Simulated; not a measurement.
# C2H3Au: results and run times by method

C2H3Au (SMILES C=[CH][Au]) has 6 atoms, and is taken here as neutral and with spin multiplicity 3, which need not be its ground state. A run at the PBE0/def2-TZVPD level (144 basis functions) needed 29 s, on 1 thread of an Arm Neoverse V1.

Neighbour distances: Au–C 1.97 Å, C–C 1.33 Å, C–H 1.09 to 1.10 Å. Single point, computed with an electronic-structure code. Settings: def2-TZVPD (144 functions); unrestricted; core potential. PBE0 took 29 s on 1 thread of an Arm Neoverse V1. Result: energy −213.52953 hartree.

Another geometry was used too. Neighbour distances: Au–C 2.01 Å, C–C 1.32 Å, C–H 1.08 Å. Single point, run with an electronic-structure code. Settings: def2-SVP (75 functions); unrestricted; no search from other starts; core potential. r²SCAN-D4 took 4.8 s on 1 thread of an Arm Neoverse V1. Result: energy −213.54772 hartree.

The PBE0/def2-TZVPD run was launched with `dft run input.yaml --threads 1 --pin off --max-ram 2610MiB --events-out events.jsonl --progress --plain --runs-dir runs`.

Each time is the wall time of a single run on a host shared with other jobs, which makes it rough. The times of the program are those of a development build of December 2026. Unless noted, its times include a search for a lower state from other starts. The results hold for the settings shown, and need not be converged.
